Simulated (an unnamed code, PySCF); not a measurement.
# How long does CCSD(T) take for C3H4Na?

C3H4Na has 8 atoms, and is taken here with a charge of +1 and with spin multiplicity 1. A run at the CCSD(T)/def2-TZVP level (149 basis functions) needed 47 s in the unnamed code, on 1 thread of an Arm Neoverse V1.

Neighbour distances: Na–C 2.59 to 2.91 Å, C–C 1.30 to 1.32 Å, C–H 1.09 to 1.10 Å. Single points, computed with PySCF 2.14.0 (with in-house routines). Settings: def2-TZVP (149 functions); density fitting. Hardware for each run: 1 thread of an Arm Neoverse V1.

| Method | Energy (hartree) | HOMO–LUMO gap (eV) |
| --- | --- | --- |
| OPBE | −278.71174 | 4.45 |
| PBE-D3(BJ) | −278.53344 | 4.57 |
| TPSS-D3(BJ) | −278.85184 | 4.76 |
| HF | −277.59783 | 10.79 |
| B3LYP-D3(BJ) | −278.83301 | 5.82 |
| HSE06 | −278.57863 | 5.72 |
| PBE0-D3(BJ) | −278.55932 | 6.45 |

Neighbour distances: Na–C 2.59 to 2.91 Å, C–C 1.30 to 1.32 Å, C–H 1.09 to 1.10 Å. Single points, run with the unnamed code. Each one ran with 1 thread of an Arm Neoverse V1.

| Method | Basis | Energy (hartree) | Correlation energy (hartree) | HOMO–LUMO gap (eV) | Wall time | Notes |
| --- | --- | --- | --- | --- | --- | --- |
| PBE0 | def2-TZVPD (182 functions) | −278.55567 | – | 6.46 | 7.8 s | also forces |
| CCSD(T) | def2-TZVP (149 functions) | −278.28389 | −0.68602 | – | 47 s | 4 frozen orbitals |

No ratio is drawn from the two times, since the runs differ in settings.

The CCSD(T)/def2-TZVP run was launched with `dft run input.yaml --threads 1 --pin off --max-ram 2610MiB --events-out events.jsonl --progress --plain --runs-dir runs`.

Each time is the wall time of a single run on a shared host, where other jobs can slow it. The times of the unnamed code are those of a development build of December 2026. Unless noted, its times include a search for a lower state from other starts. The results hold for the settings shown, and need not be converged.
